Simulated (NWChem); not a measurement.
# VN2H5O2 at 2 levels of theory: results, times and hardware

VN2H5O2 (SMILES [NH2][V]([NH2])(=[O])[OH]) has 10 atoms, and is taken here as neutral and with spin multiplicity 1. A run at the B3LYP/6-31G* level (109 basis functions) needed 47 s in NWChem, on 1 thread of an Intel Xeon 6975P-C (Granite Rapids). Every run below took under a minute.

Neighbour distances: V–O 1.55 to 1.78 Å, V–N 1.83 Å, O–H 0.96 Å, N–H 1.01 Å. Single points with forces, run with NWChem 7.3.0. Hardware for each run: 1 thread of an Intel Xeon 6975P-C (Granite Rapids).

| Method | Basis | Energy (hartree) | HOMO–LUMO gap (eV) | Dipole (D) | Wall time | Notes |
| --- | --- | --- | --- | --- | --- | --- |
| HF | 3-21G (73 functions) | −1198.39985 | – | 1.79 | 8.7 s |  |
| B3LYP | 6-31G* (109 functions) | −1207.04205 | 4.97 | 1.78 | 47 s | Cartesian functions |

No ratio is drawn from the two times, since the runs differ in settings.

The B3LYP/6-31G* run was launched with `nwchem h5n2o2v.nw > h5n2o2v.out`.

Times are wall-clock times, each measured once on a host shared with other jobs, which makes it rough. Results belong to these settings; their convergence is not shown here.
